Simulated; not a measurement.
# The cost of calculations on CH2NS2

CH2NS2 has 6 atoms, and is taken here with a charge of −1 and with spin multiplicity 1. A run at the CCSD(T)/def2-TZVPPD level (210 basis functions) finished in 93 s, on 2 threads of an Arm Neoverse V2. Every run below took under five minutes.

Neighbour distances: C–S 1.70 to 1.83 Å, C–N 1.28 Å, S–H 1.35 Å, N–H 1.02 Å. Single points, run with an electronic-structure code. Settings: def2-TZVPPD (210 functions). Each run used 2 threads of an Arm Neoverse V2.
- PBE-D4: 3.3 s; energy −890.11834 hartree
- r²SCAN-D4: 6.5 s; energy −890.45418 hartree
- B3LYP-D4: 4.3 s; energy −890.60418 hartree
- PBE0-D4: 4.5 s; energy −890.17482 hartree, HOMO–LUMO gap 4.38 eV
- ωB97M-V: 13 s; energy −890.48114 hartree
- CCSD(T) (12 frozen orbitals): 93 s; energy −889.42151 hartree, correlation energy −0.80152 hartree

At the same numerical settings on the same kind of machine, r²SCAN-D4 took about 2.0 times as long as PBE-D4, ωB97M-V about 4.0 times and CCSD(T) about 28 times.

The CCSD(T) run was launched with `dft run in.yaml --threads 2 --pin off --events-out ev --progress --plain --max-ram 4352MiB`.

Times are wall-clock times, each measured once on a host shared with other jobs, which makes it rough. The times of the program are those of a development build of December 2026. Unless noted, its times include a search for a lower state from other starts. Results belong to these settings; their convergence is not shown here.
